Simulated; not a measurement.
# How long does r²SCAN take for C2H6B2FLi?

C2H6B2FLi has 12 atoms, and is taken here as neutral and with spin multiplicity 1. A run at the r²SCAN-D4/def2-SVP level (109 basis functions) took 1.6 s, on 2 threads of an Intel Xeon at 2.7 GHz. Every run below took under ten seconds.

Neighbour distances include: B–F 1.44 Å, C–C 1.53 Å, Li–F 1.72 Å, B–C 1.48 to 1.49 Å. Single points, computed with an electronic-structure code. Hardware for each run: 2 threads of an Intel Xeon at 2.7 GHz.
- r²SCAN-D4 (def2-SVP, 109 functions; no search from other starts): 1.6 s; energy −236.64900 hartree
- HF (STO-3G, 36 functions): 0.25 s; energy −232.50486 hartree

No cost ratio is given, since the runs differ in settings.

The r²SCAN-D4/def2-SVP run was launched with `dft run input.yaml --threads 2 --pin off --max-ram 4350MiB --events-out events.jsonl --progress --plain --runs-dir runs`.

Each time is the wall time of a single run on a host shared with other jobs, which makes it rough. The program was a development build of December 2026, and later builds may differ in speed. Unless noted, its times include a search for a lower state from other starts. Results belong to these settings; their convergence is not shown here.
